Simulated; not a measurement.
# Cl2F: results and run times by method

Cl2F (SMILES ClCl.[F-]) has 3 atoms, and is taken here with a charge of −1 and with spin multiplicity 1. A run at the CCSD(T)/def2-TZVPPD level (142 basis functions) needed 7.0 s, on 2 threads of an Arm Neoverse V2. Every run below took under ten seconds.

Neighbour distances: Cl–Cl 2.28 Å. No bond of normal length joins F and Cl2, which come within 3.72 Å. Single points, computed with an electronic-structure code. Settings: def2-TZVPPD (142 functions). Each one ran with 2 threads of an Arm Neoverse V2.
- PBE-D4: 4.3 s; energy −1019.85599 hartree
- r²SCAN-D4: 8.5 s; energy −1020.20168 hartree
- B3LYP-D4: 3.8 s; energy −1020.33869 hartree
- PBE0-D4: 2.3 s; energy −1019.89270 hartree, HOMO–LUMO gap 1.33 eV
- ωB97M-V: 3.7 s; energy −1020.21136 hartree
- CCSD(T) (11 frozen orbitals): 7.0 s; energy −1019.16134 hartree, correlation energy −0.73632 hartree

With matching settings and hardware, r²SCAN-D4 took about 2.0 times as long as PBE-D4, ωB97M-V about 0.86 times and CCSD(T) about 1.6 times. A ratio under one can come from fewer iterations or a quieter host.

The CCSD(T) run was launched with `dft run in.yaml --threads 2 --pin off --events-out ev --progress --plain --max-ram 5222MiB`.

Each time is the wall time of a single run on a shared host, where other jobs can slow it. The program was a development build of December 2026, and later builds may differ in speed. Unless noted, its times include a search for a lower state from other starts. The results hold for the settings shown, and need not be converged.
